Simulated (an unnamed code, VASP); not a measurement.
# How long does r²SCAN take for Be3CdSe4?

The system is a crystal of composition Be3CdSe4. A relaxation of cell and atoms at the r²SCAN+rVV10 level (8 atoms, 6×4×4 k mesh) took 60 min in VASP, with 1 MPI rank on an AMD EPYC (Zen 5).

Starting cell: 8 atoms, space group Pmmm, edges of 3.548, 5.176 and 7.271 Å, angles of 90°, 16.69 Å³ per atom. Relaxation of cell and atoms, run with VASP 6.6.1. Settings: plane waves to 660 eV with PAW (Be, Cd, Se); a 6×4×4 k mesh; no spin polarisation. r²SCAN+rVV10 took 60 min with 1 MPI rank on an AMD EPYC (Zen 5). Result: relaxed volume 17.12 Å³/atom, gap 0.04 eV.

The time of r²SCAN+rVV10 includes a first relaxation with PBE, which took 11 min.

Starting cell: 8 atoms, space group P1, edges of 3.537, 5.061 and 7.406 Å, angles of 89.5°, 90.9° and 89.9°, 16.57 Å³ per atom. Relaxation of cell and atoms, computed with the unnamed code. Settings: plane waves to 420 eV with PAW; a 6×4×4 k mesh; no spin polarisation; PBEsol. Result: relaxed volume 19.39 Å³/atom, gap 2.14 eV.

Each step of the r²SCAN+rVV10 run was launched with `mpirun -np 1 vasp_std > vasp.out`.

Times are wall-clock times, each measured once on a shared host, where other jobs can slow it. Gaps are read on the k mesh, which can miss the band edges. Results belong to these settings; their convergence is not shown here.
